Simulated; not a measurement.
# What PBE and CCSD(T) cost for Na2Li5

Na2Li5 has 7 atoms, and is taken here with a charge of −1 and with spin multiplicity 1. A run at the CCSD(T)/def2-TZVPPD level (180 basis functions) finished in 2.3 min, on 2 threads of an Arm Neoverse V1, building on an earlier run.

Neighbour distances: Na–Li 2.97 to 3.27 Å, Li–Li 2.77 to 3.08 Å. Single points, computed with an electronic-structure code. Settings: no search from other starts; started from an earlier run. Each one ran with 2 threads of an Arm Neoverse V1.
- PBE (def2-TZVPD, 155 functions; also forces): 4.3 s; energy −361.87543 hartree, HOMO–LUMO gap 0.59 eV
- r²SCAN (def2-TZVPD, 155 functions): 8.5 s; energy −362.11773 hartree, HOMO–LUMO gap 0.68 eV
- CAM-B3LYP (def2-TZVPD, 155 functions): 6.0 s; energy −362.09774 hartree, HOMO–LUMO gap 2.47 eV
- PBE0 (def2-TZVPD, 155 functions): 4.5 s; energy −361.91949 hartree, HOMO–LUMO gap 1.37 eV
- ωB97M-V (def2-TZVPD, 155 functions): 19 s; energy −362.11117 hartree, HOMO–LUMO gap 3.05 eV
- CCSD(T) (def2-TZVPPD, 180 functions; 2 frozen orbitals): 2.3 min; energy −361.62843 hartree, correlation energy −0.69055 hartree

No ratio to PBE/def2-TZVPD is drawn for the higher levels, since the runs differ in settings. The highest filled level lies above zero in at least one run, where the extra charge is then held only by the finite basis.

The CCSD(T)/def2-TZVPPD run was launched with `dft run in.yaml --threads 2 --pin off --events-out ev --progress --plain --max-ram 4352MiB`.

Times are wall-clock times, each measured once on a host shared with other jobs, which makes it rough. The times of the program are those of a development build of December 2026. Results belong to these settings; their convergence is not shown here.
